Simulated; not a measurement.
# The cost of calculations on C4H6F3N

C4H6F3N (SMILES CN=CCC(F)(F)F) has 14 atoms, and is taken here as neutral and with spin multiplicity 1. A run at the CCSD(T)/def2-SVP level (142 basis functions) needed 11 s, on 4 threads of an Intel Xeon 6975P-C (Granite Rapids). Every run below took under a minute.

Neighbour distances: C–F 1.33 to 1.34 Å, C–N 1.26 to 1.43 Å, C–C 1.50 to 1.51 Å, C–H 1.10 to 1.11 Å. Single points, computed with an electronic-structure code. Each run used 4 threads of an Intel Xeon 6975P-C (Granite Rapids).

| Method | Basis | Energy (hartree) | Correlation energy (hartree) | Wall time | Notes |
| --- | --- | --- | --- | --- | --- |
| MP2 | def2-TZVPP (332 functions) | −509.54241 | −1.59964 | 4.8 s | 8 frozen orbitals |
| CCSD(T) | def2-SVP (142 functions) | −508.67054 | −1.33800 | 11 s | 8 frozen orbitals |

No ratio is drawn from the two times, since the runs differ in settings.

Another geometry was used too. Neighbour distances: C–F 1.34 Å, C–N 1.25 to 1.43 Å, C–C 1.50 to 1.52 Å, C–H 1.09 to 1.10 Å. Single point, computed with an electronic-structure code. Settings: def2-SVP (142 functions); no search from other starts. r²SCAN-D4 took 0.84 s on 4 threads of an Intel Xeon 6975P-C (Granite Rapids). Result: energy −509.67686 hartree.

The CCSD(T)/def2-SVP run was launched with `dft run input.yaml --threads 4 --pin off --max-ram 7830MiB --events-out events.jsonl --progress --plain --runs-dir runs`.

Times are wall-clock times, each measured once on a shared host, where other jobs can slow it. The times of the program are those of a development build of December 2026. Unless noted, its times include a search for a lower state from other starts. The results hold for the settings shown, and need not be converged.
